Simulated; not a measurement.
# How long does r²SCAN take for BSi2H6F?

BSi2H6F (SMILES F[SiH2][BH2-][SiH2+]) has 10 atoms, and is taken here as neutral and with spin multiplicity 1. A run at the r²SCAN-D4/def2-SVP level (94 basis functions) finished in 3.3 s, on 1 thread of an Arm Neoverse V2. Every run below took under ten seconds.

Neighbour distances: Si–F 1.63 Å, B–Si 1.92 to 1.99 Å, Si–H 1.47 to 1.48 Å, B–H 1.20 Å. Single points, computed with an electronic-structure code. Each one ran with 1 thread of an Arm Neoverse V2.
- r²SCAN-D4 (def2-SVP, 94 functions; no search from other starts): 3.3 s; energy −706.87121 hartree
- HF (STO-3G, 34 functions): 0.18 s; energy −697.05580 hartree

No ratio is drawn from the two times, since the runs differ in settings.

The r²SCAN-D4/def2-SVP run was launched with `dft run input.yaml --threads 1 --pin off --max-ram 2610MiB --events-out events.jsonl --progress --plain --runs-dir runs`.

Each time is the wall time of a single run on a host shared with other jobs, which makes it rough. The times of the program are those of a development build of December 2026. Unless noted, its times include a search for a lower state from other starts. Results belong to these settings; their convergence is not shown here.
